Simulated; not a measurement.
# MgAlHClF at 6 levels of theory: results, times and hardware

MgAlHClF has 5 atoms, and is taken here as neutral and with spin multiplicity 1. A run at the CCSD(T)/def2-TZVPP level (161 basis functions) took 42 s, on 2 threads of an Arm Neoverse V1. Every run below took under a minute.

Neighbour distances include: Al–Cl 2.30 Å, Mg–Cl 2.52 Å, Mg–Al 2.60 Å, Mg–F 1.75 Å. Single points, computed with an electronic-structure code. Settings: def2-TZVPP (161 functions). Each one ran with 2 threads of an Arm Neoverse V1.
- PBE-D4: 1.7 s; energy −1002.80019 hartree
- r²SCAN-D4: 4.2 s; energy −1003.21647 hartree
- B3LYP-D4: 2.3 s; energy −1003.40695 hartree
- PBE0-D4: 2.5 s; energy −1002.87600 hartree, HOMO–LUMO gap 4.19 eV
- ωB97M-V: 9.5 s; energy −1003.26688 hartree
- CCSD(T) (12 frozen orbitals): 42 s; energy −1002.00746 hartree, correlation energy −0.76992 hartree

On like hardware and at like settings, r²SCAN-D4 took about 2.5 times as long as PBE-D4, ωB97M-V about 5.7 times and CCSD(T) about 25 times.

The CCSD(T) run was launched with `dft run in.yaml --threads 2 --pin off --events-out ev --progress --plain --max-ram 4352MiB`.

Times are wall-clock times, each measured once on a host shared with other jobs, which makes it rough. The times of the program are those of a development build of December 2026. Unless noted, its times include a search for a lower state from other starts. The results hold for the settings shown, and need not be converged.
